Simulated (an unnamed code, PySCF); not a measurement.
# What r²SCAN cost for C4H9FGe

C4H9FGe (SMILES CC1[CH2][GeH2][CH]1F) has 15 atoms, and is taken here as neutral and with spin multiplicity 1. An NMR calculation at the PBE0/pcSseg-1 level (171 basis functions) finished in PySCF.

Neighbour distances include: Ge–C 1.99 to 2.00 Å, C–F 1.38 Å, C–C 1.52 to 1.55 Å, Ge–H 1.50 to 1.51 Å. Single points, run with the unnamed code. Each run used 4 threads of an Arm Neoverse N1.
- r²SCAN-D4 (def2-SVP, 147 functions; no search from other starts): 3.6 s; energy −2334.04760 hartree
- HF (STO-3G, 52 functions): 0.36 s; energy −2304.66691 hartree

No ratio is drawn from the two times, since the runs differ in settings.

Another geometry was used too. Neighbour distances include: Ge–C 2.01 to 2.04 Å, C–F 1.40 Å, C–C 1.48 to 1.59 Å, Ge–H 1.50 to 1.52 Å. The geometry need not be a minimum. NMR calculation, computed with PySCF 2.14.0 (with in-house routines). Settings: pcSseg-1 (171 functions); density fitting; PBE0. Result: mean C shielding 139.7 ppm, mean H shielding 28.42 ppm, HOMO–LUMO gap 7.33 eV.

The r²SCAN-D4/def2-SVP run was launched with `dft run input.yaml --threads 4 --pin off --max-ram 7830MiB --events-out events.jsonl --progress --plain --runs-dir runs`.

Each time is the wall time of a single run on a host shared with other jobs, which makes it rough. The unnamed code was a development build of December 2026, and later builds may differ in speed. Unless noted, its times include a search for a lower state from other starts. Results belong to these settings; their convergence is not shown here.
